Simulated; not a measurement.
The cost of calculations on YC

The system is a crystal of composition YC. A run at the r²SCAN level (2 atoms, 12×12×12 k mesh) needed 7.9 s, on 2 threads of an Arm Neoverse V1.

Cell: 2 atoms, space group P-6m2, edges of 3.602, 3.602 and 2.981 Å, angles of 90°, 90° and 120°, 16.75 Å³ per atom. Single points with forces, stress and populations, run with an electronic-structure code. Settings: a 12×12×12 k mesh; no spin polarisation. Hardware for each run: 2 threads of an Arm Neoverse V1.

Method  Basis        Gap (eV)  Pressure (GPa)  Wall time  Notes
LDA     PAW, 420 eV  none      −6.6            3.3 s
PBEsol  PAW, 420 eV  none      −3.7            3.4 s
r²SCAN  PAW, 500 eV  none      −0.2            7.9 s      also fields on a grid

No ratio to LDA is drawn for r²SCAN, since the runs differ in settings.

The r²SCAN run was launched with:
    dft run input.yaml --threads 2 --pin off --max-ram 2662MiB --backend cpu --events-out ev --progress --plain --runs-dir out

Each time is the wall time of a single run on a shared host, where other jobs can slow it. The program was a development build of December 2026, and later builds may differ in speed. Results belong to these settings; their convergence is not shown here.
